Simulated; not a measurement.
# How long does PBE0-DH take for AlBSbH5?

AlBSbH5 (SMILES [BH2][AlH][SbH2]) has 8 atoms, and is taken here as neutral and with spin multiplicity 3, which need not be its ground state. A run at the PBE0-DH/def2-mTZVPP level (102 basis functions) took 9.0 s, on 2 threads of an Arm Neoverse V1. Every run below took under a minute.

Neighbour distances include: Al–Sb 2.66 Å, Al–B 2.10 Å, Sb–H 1.71 Å, Al–H 1.59 Å. Single point with forces, run with an electronic-structure code. Settings: x2c-TZVPPall (203 functions); unrestricted. RPBE took 11 s on 2 threads of an Arm Neoverse V1. Result: energy −6751.43551 hartree, dipole 3.46 D.

Another geometry was used too. Neighbour distances include: Al–Sb 2.70 Å, Al–B 2.21 Å, Sb–H 1.56 to 1.84 Å, Al–H 1.20 Å. The geometry need not be a minimum. Single point with forces, computed with an electronic-structure code. Settings: def2-mTZVPP (102 functions); unrestricted; core potential. PBE0-DH (10 frozen orbitals) took 9.0 s on 2 threads of an Arm Neoverse V1. Result: energy −510.01216 hartree.

The PBE0-DH/def2-mTZVPP run was launched with `dft run in.yaml --threads 2 --pin off --events-out ev --progress --plain --max-ram 4352MiB`.

Each time is the wall time of a single run on a shared host, where other jobs can slow it. The times of the program are those of a development build of December 2026. Unless noted, its times include a search for a lower state from other starts. The results hold for the settings shown, and need not be converged.
